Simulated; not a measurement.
Sc8O12 at 6 levels of theory: results, times and hardware

Sc8O12 has 20 atoms, and is taken here as neutral and with spin multiplicity 1. A run at the RPA@PBE/def2-SVP level (416 basis functions) took 14 s, on one NVIDIA H100 GPU and 2 threads of an AMD EPYC 7R13 (Zen 3), building on an earlier run. Every run below took under a minute.

Neighbour distances: Sc–Sc 2.89 to 4.14 Å, Sc–O 1.87 to 2.23 Å, O–O 1.50 Å. Single points, run with an electronic-structure code. Settings: no search from other starts; started from an earlier run. Each one ran with one NVIDIA H100 GPU and 2 threads of an AMD EPYC 7R13 (Zen 3).

Method      Basis                      Energy (hartree)  Correlation energy (hartree)  HOMO–LUMO gap (eV)  Dipole (D)  Wall time  Notes
PBE-D4      def2-TZVP (732 functions)  −6987.65514       –                             0.90                4.41        12 s       density fitting; also forces
r²SCAN-D4   def2-TZVP (732 functions)  −6989.62941       –                             1.04                –           9.5 s      density fitting
PBE0-D4     def2-TZVP (732 functions)  −6987.78566       –                             2.11                –           12 s       density fitting
r²SCAN0-D4  def2-TZVP (732 functions)  −6989.28948       –                             2.21                –           14 s       density fitting
MP2         def2-SVP (416 functions)   −6980.54547       −4.15368                      –                   –           11 s       52 frozen orbitals
RPA@PBE     def2-SVP (416 functions)   −6982.07599       −6.21318                      –                   –           14 s       52 frozen orbitals

No ratio to PBE-D4/def2-TZVP is drawn for the higher levels, since the runs differ in settings.

The RPA@PBE/def2-SVP run was launched with:
    dft run in.yaml --threads 2 --pin off --events-out ev --progress --plain --max-ram 22528MiB --backend cuda --devices 0, --max-vram 18GiB

Times are wall-clock times, each measured once on a host shared with other jobs, which makes it rough. Other jobs may have used the GPU too. The times of the program are those of a development build of December 2026. Results belong to these settings; their convergence is not shown here.
